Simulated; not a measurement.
# How long does PBE0 take for Al2H4O2F2?

Al2H4O2F2 has 10 atoms, and is taken here as neutral and with spin multiplicity 3, which need not be its ground state. A run at the PBE0/def2-SVPD level (172 basis functions) needed 74 s, on 2 threads of an Arm Neoverse V1. Every run below took under five minutes.

Neighbour distances include: Al–Al 2.83 Å, Al–F 1.67 Å, Al–O 1.85 Å, Al–H 1.57 Å. Single point, computed with an electronic-structure code. Settings: def2-SVPD (172 functions); unrestricted. PBE0 took 74 s on 2 threads of an Arm Neoverse V1. Result: energy −836.50215 hartree.

Another geometry was used too. Neighbour distances include: Al–Al 2.73 Å, Al–F 1.65 Å, Al–O 1.83 Å, Al–H 1.51 Å. Single point, run with an electronic-structure code. Settings: def2-SVP (112 functions); unrestricted; no search from other starts. r²SCAN-D4 took 7.8 s on 2 threads of an Arm Neoverse V1. Result: energy −836.83116 hartree.

The PBE0/def2-SVPD run was launched with `dft run input.yaml --threads 2 --pin off --max-ram 5220MiB --events-out events.jsonl --progress --plain --runs-dir runs`.

Times are wall-clock times, each measured once on a shared host, where other jobs can slow it. The program was a development build of December 2026, and later builds may differ in speed. Unless noted, its times include a search for a lower state from other starts. The results hold for the settings shown, and need not be converged.
